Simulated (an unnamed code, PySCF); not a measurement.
# C3H5FOS: results and run times by method

C3H5FOS (SMILES O=S1CCC1F) has 11 atoms, and is taken here as neutral and with spin multiplicity 1.

Neighbour distances include: S–O 1.45 Å, C–S 1.87 to 1.89 Å, C–F 1.36 Å, C–C 1.52 Å. Single points, run with the unnamed code. Each run used 2 threads of an Arm Neoverse V1.

| Method | Basis | Energy (hartree) | Wall time | Notes |
| --- | --- | --- | --- | --- |
| r²SCAN-D4 | def2-SVP (113 functions) | −689.98237 | 2.1 s | no search from other starts |
| HF | STO-3G (39 functions) | −680.00313 | 0.20 s |  |

No ratio is drawn from the two times, since the runs differ in settings.

Neighbour distances include: S–O 1.45 Å, C–S 1.87 to 1.89 Å, C–F 1.36 Å, C–C 1.52 Å. NMR calculation, run with PySCF 2.14.0 (with in-house routines). Settings: ANO-RCC-VDZP (113 functions); density fitting; BHandHLYP. Result: mean C shielding 129.2 ppm, mean H shielding 28.78 ppm, HOMO–LUMO gap 8.80 eV.

The r²SCAN-D4/def2-SVP run was launched with `dft run input.yaml --threads 2 --pin off --max-ram 4350MiB --events-out events.jsonl --progress --plain --runs-dir runs`.

Each time is the wall time of a single run on a shared host, where other jobs can slow it. The unnamed code was a development build of December 2026, and later builds may differ in speed. Unless noted, its times include a search for a lower state from other starts. The results hold for the settings shown, and need not be converged.
